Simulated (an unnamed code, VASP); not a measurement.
# What r²SCAN cost for Cs3KH4

The system is a crystal of composition Cs3KH4. A relaxation of cell and atoms at the r²SCAN+rVV10 level (8 atoms, 4×4×4 k mesh) needed 18 min in VASP, with 1 MPI rank on an AMD EPYC (Zen 5).

Starting cell: 8 atoms, space group I-43m, edges of 6.371 Å, angles of 109.5°, 24.89 Å³ per atom. Relaxation of cell and atoms, run with VASP 6.6.1. Settings: plane waves to 550 eV with PAW (Cs_sv, H, K_sv); a 4×4×4 k mesh; no spin polarisation. r²SCAN+rVV10 took 18 min with 1 MPI rank on an AMD EPYC (Zen 5). Result: relaxed volume 25.64 Å³/atom, gap 2.90 eV.

The time of r²SCAN+rVV10 includes a first relaxation with PBE, which took 5.2 min.

Starting cell: 8 atoms, space group P1, edges of 6.390, 6.420 and 6.401 Å, angles of 109.6°, 108.9° and 109.6°, 25.36 Å³ per atom. Relaxation of cell and atoms, computed with the unnamed code. Settings: plane waves to 420 eV with PAW; a 4×4×4 k mesh; no spin polarisation; PBEsol. Result: relaxed volume 24.99 Å³/atom, gap 2.48 eV.

Each step of the r²SCAN+rVV10 run was launched with `mpirun -np 1 vasp_std > vasp.out`.

Each time is the wall time of a single run on a shared host, where other jobs can slow it. The unnamed code was a development build of December 2026. Gaps are read on the k mesh, which can miss the band edges. Results belong to these settings; their convergence is not shown here.
